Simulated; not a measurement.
Timings for Ti3F2: PBE, PBE0 and more

Ti3F2 has 5 atoms, and is taken here with a charge of −1 and with spin multiplicity 2. A run at the PBE0-D4/def2-TZVPD level (224 basis functions) finished in 45 s, on 4 threads of an Arm Neoverse V1. Every run below took under a minute.

Neighbour distances: Ti–Ti 1.89 to 2.88 Å, Ti–F 1.81 Å. Single points, computed with an electronic-structure code. Settings: def2-TZVPD (224 functions); unrestricted; no search from other starts. Hardware for each run: 4 threads of an Arm Neoverse V1.

Method     Energy (hartree)  Wall time  Notes
PBE-D4     −2747.38398       9.5 s      started from an earlier run
r²SCAN-D4  −2748.01880       54 s       started from an earlier run
PBE0-D4    −2747.35503       45 s

No ratio to PBE-D4 is drawn for r²SCAN-D4 or PBE0-D4, because of different settings or a start from an earlier run. The highest filled level lies above zero in at least one run, where the extra charge is then held only by the finite basis.

The PBE0-D4 run was launched with:
    dft run in.yaml --threads 4 --pin off --events-out ev --progress --plain --max-ram 4787MiB

Each time is the wall time of a single run on a shared host, where other jobs can slow it. The program was a development build of December 2026, and later builds may differ in speed. Results belong to these settings; their convergence is not shown here.
